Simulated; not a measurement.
# How long does HSE06 take for Al32P33?

The system is a supercell of composition Al32P33 with a charge of −3 per cell. A run at the HSE06 level (65 atoms, 1×1×1 shifted k mesh) needed 3.3 min, on 7 threads of an Arm Neoverse V2. Every run below took under five minutes.

Cell: 65 atoms, edges of 10.940 Å, angles of 90°, 20.14 Å³ per atom. Single point with forces, populations and analysis of states, run with an electronic-structure code. Settings: plane waves to 420 eV with PAW; a 1×1×1 shifted k mesh; no spin polarisation; symmetry off. HSE06 took 3.3 min on 7 threads of an Arm Neoverse V2. Result: largest force 0.262 eV/Å.

At one k point in this cell, the results of HSE06 may be off.

Starting cell: 65 atoms, edges of 10.940 Å, angles of 90°, 20.14 Å³ per atom. Its atoms' positions may differ from those above. Relaxation of the atoms, computed with an electronic-structure code. Further output: populations. Settings: plane waves to 420 eV with PAW; a 1×1×1 shifted k mesh; no spin polarisation; symmetry off. PBEsol took 64 s on 7 threads of an Arm Neoverse V2. Result: gap 0.14 eV.

The HSE06 run was launched with `dft run in.yaml --threads 7 --pin off --max-ram 13300MiB --runs-dir r --events-out ev --progress --plain`.

Each time is the wall time of a single run on a shared host, where other jobs can slow it. The program was a development build of December 2026, and later builds may differ in speed. Gaps lie between the cell's highest filled and lowest empty level on the k mesh. The results hold for the settings shown, and need not be converged.
